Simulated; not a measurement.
# Timings for C2H3AlS: PBE, CCSD(T) and more

C2H3AlS has 7 atoms, and is taken here as neutral and with spin multiplicity 1. A run at the CCSD(T)/def2-TZVPP level (188 basis functions) needed 35 s, on 2 threads of an Arm Neoverse V2.

Neighbour distances: Al–S 2.31 Å, C–S 1.74 Å, C–C 1.35 Å, C–H 1.08 to 1.09 Å. Single points, run with an electronic-structure code. Settings: def2-TZVPP (188 functions). Each one ran with 2 threads of an Arm Neoverse V2.

| Method | Energy (hartree) | Correlation energy (hartree) | HOMO–LUMO gap (eV) | Wall time | Notes |
| --- | --- | --- | --- | --- | --- |
| PBE-D4 | −718.28267 | – | – | 2.1 s |  |
| r²SCAN-D4 | −718.57960 | – | – | 4.4 s |  |
| B3LYP-D4 | −718.73606 | – | – | 2.7 s |  |
| PBE0-D4 | −718.34045 | – | 4.81 | 3.0 s |  |
| ωB97M-V | −718.61418 | – | – | 9.0 s |  |
| CCSD(T) | −717.59817 | −0.62795 | – | 35 s | 12 frozen orbitals |

At the same numerical settings on the same kind of machine, r²SCAN-D4 took about 2.1 times as long as PBE-D4, ωB97M-V about 4.2 times and CCSD(T) about 16 times.

The CCSD(T) run was launched with `dft run in.yaml --threads 2 --pin off --events-out ev --progress --plain --max-ram 4352MiB`.

Each time is the wall time of a single run on a shared host, where other jobs can slow it. The program was a development build of December 2026, and later builds may differ in speed. Unless noted, its times include a search for a lower state from other starts. The results hold for the settings shown, and need not be converged.
